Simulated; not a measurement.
# CH9BSi2 at 2 levels of theory: results, times and hardware

CH9BSi2 has 13 atoms, and is taken here with a charge of −1 and with spin multiplicity 2. A run at the B2GP-PLYP/def2-SVP level (109 basis functions) finished in 23 s, on 4 threads of an Arm Neoverse V1. Every run below took under a minute.

Neighbour distances include: Si–C 1.91 Å, B–C 1.54 Å, Si–H 1.50 to 1.51 Å, C–H 1.11 Å. Single point, computed with an electronic-structure code. Settings: def2-TZVPD (241 functions); unrestricted; no search from other starts. PBE0 took 29 s on 2 threads of an Intel Xeon at 2.5 GHz (Skylake/Cascade Lake). Result: energy −647.03277 hartree.

Another geometry was used too. Neighbour distances include: Si–C 1.81 Å, B–C 1.47 Å, Si–H 1.43 Å, C–H 1.05 Å. The geometry need not be a minimum. Single point with forces, computed with an electronic-structure code. Settings: def2-SVP (109 functions); unrestricted; no search from other starts. B2GP-PLYP (12 frozen orbitals) took 23 s on 4 threads of an Arm Neoverse V1. Result: energy −646.59278 hartree.

The B2GP-PLYP/def2-SVP run was launched with `dft run in.yaml --threads 4 --pin off --events-out ev --progress --plain --max-ram 10444MiB`.

Each time is the wall time of a single run on a shared host, where other jobs can slow it. The program was a development build of December 2026, and later builds may differ in speed. The results hold for the settings shown, and need not be converged.
